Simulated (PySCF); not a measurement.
# The cost of calculations on C2HPb

C2HPb has 4 atoms, and is taken here with a charge of +1 and with spin multiplicity 1. A run at the PBE0 level (59 basis functions) needed 1.1 s in PySCF, on 2 threads of an Arm Neoverse V2, building on an earlier run. Every run below took under ten seconds.

Neighbour distances: Pb–C 2.18 Å, C–C 1.23 Å, C–H 1.08 Å. Single points with forces, run with PySCF 2.14.0. Settings: Pb def2-SVP with ECP60, C def2-SVP, H def2-SVP (59 functions); density fitting; started from an earlier run. Each run used 2 threads of an Arm Neoverse V2.
- BP86: 1.2 s; energy −269.43120 hartree, HOMO–LUMO gap 2.87 eV
- TPSS: 1.7 s; energy −269.24838 hartree, HOMO–LUMO gap 2.99 eV
- r²SCAN: 1.7 s; energy −269.32076 hartree, HOMO–LUMO gap 3.25 eV
- PBE0: 1.1 s; energy −269.18432 hartree, HOMO–LUMO gap 4.63 eV

No ratio to BP86 is drawn for TPSS, r²SCAN or PBE0, because of a start from an earlier run.

The PBE0 run was launched with `OMP_NUM_THREADS=2 python run.py`.

Times are wall-clock times, each measured once on a shared host, where other jobs can slow it. Results belong to these settings; their convergence is not shown here.
